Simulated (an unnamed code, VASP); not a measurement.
# PtSb2: results and run times by method

The system is a crystal of composition PtSb2. A relaxation of cell and atoms at the r²SCAN level (6 atoms, 4×4×6 k mesh) finished in 70 s in the unnamed code, on 1 thread of an AMD EPYC 9R45 (Zen 5).

Starting cell: 6 atoms, space group Pnnm, edges of 5.309, 6.432 and 3.941 Å, angles of 90°, 22.43 Å³ per atom. Relaxation of cell and atoms, computed with the unnamed code. Settings: plane waves to 500 eV with PAW; a 4×4×6 k mesh; no spin polarisation. r²SCAN took 70 s on 1 thread of an AMD EPYC 9R45 (Zen 5). Result: relaxed volume 23.79 Å³/atom, no gap.

Starting cell: 6 atoms, space group Pnnm, edges of 5.160, 6.297 and 3.931 Å, angles of 90°, 21.29 Å³ per atom. Relaxation of cell and atoms, run with VASP 6.6.1. Settings: plane waves to 600 eV with PAW (Pt, Sb); a 4×4×4 k mesh; no spin polarisation; PBE, with 1 MPI rank on an Intel Xeon Platinum 8259CL (Cascade Lake). Result: relaxed volume 24.36 Å³/atom, no gap.

The r²SCAN run was launched with `dft run input.yaml --threads 1 --pin off --max-ram 2560MiB --backend cpu --events-out ev --progress --plain --runs-dir out`.

Each time is the wall time of a single run on a shared host, where other jobs can slow it. The times of the unnamed code are those of a development build of December 2026. The results hold for the settings shown, and need not be converged.
